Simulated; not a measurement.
# The cost of calculations on C7H9F9O4Si

C7H9F9O4Si (SMILES CO[Si](OCC(F)(F)F)(OCC(F)(F)F)OCC(F)(F)F) has 30 atoms, and is taken here as neutral and with spin multiplicity 1. A run at the CCSD(T)/def2-SVP level (343 basis functions) finished in 32 s, on one NVIDIA H100 GPU and 11 threads of an AMD EPYC 7R13 (Zen 3).

Neighbour distances include: Si–O 1.61 to 1.63 Å, C–F 1.33 to 1.34 Å, C–O 1.39 to 1.42 Å, C–C 1.51 Å. Single points, run with an electronic-structure code. Hardware for each run: one NVIDIA H100 GPU and 11 threads of an AMD EPYC 7R13 (Zen 3).

| Method | Basis | Energy (hartree) | Correlation energy (hartree) | HOMO–LUMO gap (eV) | Dipole (D) | Wall time | Notes |
| --- | --- | --- | --- | --- | --- | --- | --- |
| BLYP-D4 | def2-TZVPP (788 functions) | −1761.83250 | – | 6.86 | – | 3.1 s |  |
| revPBE-D4 | def2-TZVPP (788 functions) | −1761.52317 | – | 6.97 | – | 2.6 s |  |
| B97M-V | def2-TZVPP (788 functions) | −1761.53930 | – | 7.55 | – | 3.8 s |  |
| r²SCAN-D4 | def2-TZVPP (788 functions) | −1761.34564 | – | 7.66 | 1.91 | 3.7 s | also forces |
| BHLYP-D4 | def2-TZVPP (788 functions) | −1761.42324 | – | 11.84 | – | 2.8 s |  |
| HSE06-D4 | def2-TZVPP (788 functions) | −1760.36252 | – | 8.67 | – | 3.2 s |  |
| PBE0-D4 | def2-TZVPP (788 functions) | −1760.43359 | – | 9.46 | – | 3.1 s |  |
| B2PLYP | def2-TZVPP (788 functions) | −1760.99849 | – | – | – | 5.0 s | 25 frozen orbitals |
| MP2 | def2-TZVPP (788 functions) | −1758.94192 | −4.39500 | – | – | 3.9 s | 25 frozen orbitals |
| RPA@PBE | def2-TZVPP (788 functions) | −1760.96813 | −6.68798 | – | – | 6.0 s | 25 frozen orbitals |
| CCSD(T) | def2-SVP (343 functions) | −1756.17957 | −3.55261 | – | – | 32 s | 25 frozen orbitals |

No ratio to BLYP-D4/def2-TZVPP is drawn for the higher levels, because of different settings or a GPU on a shared host.

The CCSD(T)/def2-SVP run was launched with `dft run in.yaml --threads 11 --pin off --events-out ev --progress --plain --max-ram 120832MiB --backend cuda --devices 0, --max-vram 75GiB`.

Times are wall-clock times, each measured once on a host shared with other jobs, which makes it rough. The times of the program are those of a development build of December 2026. Unless noted, its times include a search for a lower state from other starts. Results belong to these settings; their convergence is not shown here.
